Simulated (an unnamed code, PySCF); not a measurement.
# The cost of calculations on C4H9FSi

C4H9FSi (SMILES C=CC[SiH](C)F) has 15 atoms, and is taken here as neutral and with spin multiplicity 1. A run at the CCSD(T)/def2-SVP level (133 basis functions) needed 14 s in the unnamed code, on 4 threads of an Arm Neoverse V2.

Neighbour distances include: Si–F 1.65 Å, Si–C 1.87 to 1.90 Å, C–C 1.35 to 1.50 Å, Si–H 1.50 Å. Single points, run with the unnamed code. Each one ran with 4 threads of an Arm Neoverse V2.
- PBE0 (def2-SVPD, 199 functions; also forces): 3.6 s; energy −546.55287 hartree, HOMO–LUMO gap 7.03 eV, dipole 1.70 D
- MP2 (def2-TZVPP, 323 functions; 10 frozen orbitals): 5.1 s; energy −546.31223 hartree, correlation energy −1.05070 hartree
- CCSD(T) (def2-SVP, 133 functions; 10 frozen orbitals): 14 s; energy −545.78449 hartree, correlation energy −0.93021 hartree

No ratio to PBE0/def2-SVPD is drawn for MP2/def2-TZVPP or CCSD(T)/def2-SVP, since the runs differ in settings.

Another geometry was used too. Neighbour distances include: Si–F 1.62 Å, Si–C 1.89 to 1.91 Å, C–C 1.32 to 1.49 Å, Si–H 1.46 Å. NMR calculations, computed with PySCF 2.14.0 (with in-house routines). Settings: pcSseg-1 (154 functions); density fitting. Hardware for each run: 1 thread of an Arm Neoverse V2.
- KT3: mean C shielding 118.2 ppm, mean H shielding 28.85 ppm, HOMO–LUMO gap 5.32 eV
- CAM-B3LYP: mean C shielding 111.6 ppm, mean H shielding 28.84 ppm, HOMO–LUMO gap 9.84 eV

Neighbour distances include: Si–F 1.62 Å, Si–C 1.89 to 1.91 Å, C–C 1.32 to 1.49 Å, Si–H 1.46 Å. Single point, computed with the unnamed code. Settings: def2-SVP (133 functions); no search from other starts. r²SCAN-D4 took 1.4 s on 4 threads of an Arm Neoverse V2. Result: energy −546.77497 hartree.

The CCSD(T)/def2-SVP run was launched with `dft run input.yaml --threads 4 --pin off --max-ram 7830MiB --events-out events.jsonl --progress --plain --runs-dir runs`.

Times are wall-clock times, each measured once on a shared host, where other jobs can slow it. The unnamed code was a development build of December 2026, and later builds may differ in speed. Unless noted, its times include a search for a lower state from other starts. The results hold for the settings shown, and need not be converged.
